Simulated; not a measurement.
The cost of calculations on BSi2H6F

BSi2H6F (SMILES FB[SiH2][SiH3]) has 10 atoms, and is taken here as neutral and with spin multiplicity 1. A run at the CCSD(T)/def2-TZVPP level (230 basis functions) needed 2.1 min, on 2 threads of an Arm Neoverse V1.

Neighbour distances include: Si–Si 2.35 Å, B–Si 2.03 Å, B–F 1.32 Å, Si–H 1.49 Å. Single points, run with an electronic-structure code. Each run used 2 threads of an Arm Neoverse V1.

Method     Basis                       Energy (hartree)  Correlation energy (hartree)  HOMO–LUMO gap (eV)  Dipole (D)  Wall time  Notes
LDA        def2-TZVPP (230 functions)  −704.08189        –                             3.76                –           2.6 s
BLYP-D4    def2-TZVPP (230 functions)  −707.35676        –                             3.97                –           3.6 s
B97M-V     def2-TZVPP (230 functions)  −707.20660        –                             4.42                –           16 s
r²SCAN-D4  def2-TZVPP (230 functions)  −707.26438        –                             4.45                0.56        7.5 s      also forces
HSE06-D4   def2-TZVPP (230 functions)  −706.98320        –                             5.29                –           6.5 s
LC-ωPBE    def2-TZVPP (230 functions)  −707.12196        –                             10.94               –           5.5 s
PBE0-D4    def2-TZVPP (230 functions)  −707.00337        –                             6.07                –           5.5 s
B2PLYP     def2-TZVPP (230 functions)  −707.05134        –                             –                   –           9.0 s      12 frozen orbitals
MP2        def2-QZVPP (434 functions)  −706.25650        −0.64804                      –                   –           40 s       12 frozen orbitals
RPA@PBE    def2-TZVPP (230 functions)  −706.60022        −1.07421                      –                   –           7.5 s      12 frozen orbitals
CCSD(T)    def2-TZVPP (230 functions)  −706.26105        −0.67607                      –                   –           2.1 min    12 frozen orbitals

At the same numerical settings on the same kind of machine, B2PLYP/def2-TZVPP took about 3.5 times as long as LDA/def2-TZVPP, RPA@PBE/def2-TZVPP about 2.9 times and CCSD(T)/def2-TZVPP about 49 times. No ratio to LDA/def2-TZVPP is drawn for r²SCAN-D4/def2-TZVPP or MP2/def2-QZVPP, since the runs differ in settings.

The CCSD(T)/def2-TZVPP run was launched with:
    dft run in.yaml --threads 2 --pin off --events-out ev --progress --plain --max-ram 4352MiB

Each time is the wall time of a single run on a shared host, where other jobs can slow it. The program was a development build of December 2026, and later builds may differ in speed. Unless noted, its times include a search for a lower state from other starts. Results belong to these settings; their convergence is not shown here.
